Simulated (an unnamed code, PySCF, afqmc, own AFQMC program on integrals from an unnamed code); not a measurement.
C3H8Mg: results and run times by method

C3H8Mg (SMILES C[CH2][Mg][CH3]) has 12 atoms, and is taken here as neutral and with spin multiplicity 1. A run at the CCSD(T)/def2-TZVPP level (237 basis functions) took 1.9 min in the unnamed code, on 4 threads of an Arm Neoverse V2. Every run below took under five minutes.

Neighbour distances: Mg–C 2.09 to 2.10 Å, C–C 1.53 Å, C–H 1.09 to 1.10 Å. Single points, computed with the unnamed code.

Method        Basis                       Energy (hartree)  Correlation energy (hartree)  HOMO–LUMO gap (eV)  Dipole (D)  Wall time  Hardware                    Notes
LDA           def2-TZVPP (237 functions)  −317.12609        –                             3.84                –           0.85 s     4 threads, Arm Neoverse V2
BLYP-D4       def2-TZVPP (237 functions)  −319.17710        –                             3.73                –           1.4 s      4 threads, Arm Neoverse V2
B97M-V        def2-TZVPP (237 functions)  −319.19113        –                             4.07                –           7.5 s      4 threads, Arm Neoverse V2
r²SCAN-D4     def2-TZVPP (237 functions)  −319.12647        –                             4.44                0.21        3.4 s      4 threads, Arm Neoverse V2  also forces
HF            def2-SVP (100 functions)    −317.68003        –                             10.39               –           3.9 s      1 thread, Arm Neoverse V1
CAM-B3LYP-D4  def2-TZVPP (237 functions)  −319.16491        –                             7.59                –           2.1 s      4 threads, Arm Neoverse V2
HSE06-D4      def2-TZVPP (237 functions)  −318.96433        –                             4.87                –           2.1 s      4 threads, Arm Neoverse V2
PBE0-D4       def2-TZVPP (237 functions)  −318.97816        –                             5.60                –           2.0 s      4 threads, Arm Neoverse V2
B2PLYP        def2-TZVPP (237 functions)  −319.04734        –                             –                   –           3.5 s      4 threads, Arm Neoverse V2  4 frozen orbitals
MP2           def2-QZVPP (474 functions)  −318.72089        −0.82423                      –                   –           17 s       4 threads, Arm Neoverse V2  4 frozen orbitals
RPA@PBE       def2-TZVPP (237 functions)  −319.10063        −1.25227                      –                   –           3.8 s      4 threads, Arm Neoverse V2  4 frozen orbitals
CCSD(T)       def2-TZVPP (237 functions)  −318.70474        −0.82253                      –                   –           1.9 min    4 threads, Arm Neoverse V2  4 frozen orbitals

On like hardware and at like settings, B2PLYP/def2-TZVPP took about 2.6 times as long as BLYP-D4/def2-TZVPP, RPA@PBE/def2-TZVPP about 2.8 times and CCSD(T)/def2-TZVPP about 86 times. No ratio to BLYP-D4/def2-TZVPP is drawn for r²SCAN-D4/def2-TZVPP or MP2/def2-QZVPP, since the runs differ in settings.

Another geometry was used too. Neighbour distances: Mg–C 2.10 to 2.12 Å, C–C 1.53 Å, C–H 1.10 to 1.11 Å. Single point, computed with afqmc (an in-house AFQMC program). Settings: def2-TZVP (173 functions); 22 correlated electrons; integrals made beforehand. AFQMC/CISD (phaseless, with the CISD trial state; statistical error 0.40 millihartree) result: energy −318.51347 hartree.

Neighbour distances: Mg–C 2.09 to 2.10 Å, C–C 1.53 Å, C–H 1.09 to 1.10 Å. Single points with forces, run with PySCF 2.14.0. Each one ran with 1 thread of an Intel Xeon at 2.5 GHz (Skylake/Cascade Lake).

Method  Basis                     Energy (hartree)  HOMO–LUMO gap (eV)  Dipole (D)
BP86    6-31G** (100 functions)   −319.18598        4.03                0.16
r²SCAN  STO-3G (32 functions)     −315.18822        8.24                0.39
HF      def2-SVP (100 functions)  −317.68003        10.39               0.22
PBE0    def2-SVP (100 functions)  −318.77085        5.77                0.17

Neighbour distances at the start: Mg–C 2.16 to 2.22 Å, C–C 1.46 Å, C–H 1.05 to 1.16 Å. Geometry optimisations, run with the unnamed code. Settings: def2-SVP (100 functions).

Method  Energy (hartree)  Dipole (D)  Wall time  Hardware
PBE-D4  −318.73098        0.18        5.5 s      4 threads, Arm Neoverse V2
PBE0    −318.77130        0.16        14 s       1 × NVIDIA H100 + 1 thread, AMD EPYC 7R13 (Zen 3)

No ratio is drawn from the two times, since the runs differ in hardware and settings.

The CCSD(T)/def2-TZVPP run was launched with:
    dft run in.yaml --threads 4 --pin off --events-out ev --progress --plain --max-ram 10444MiB

Each time is the wall time of a single run on a host shared with other jobs, which makes it rough. Other jobs may have used the GPU too. The unnamed code was a development build of December 2026, and later builds may differ in speed. Unless noted, its times include a search for a lower state from other starts. The results hold for the settings shown, and need not be converged.
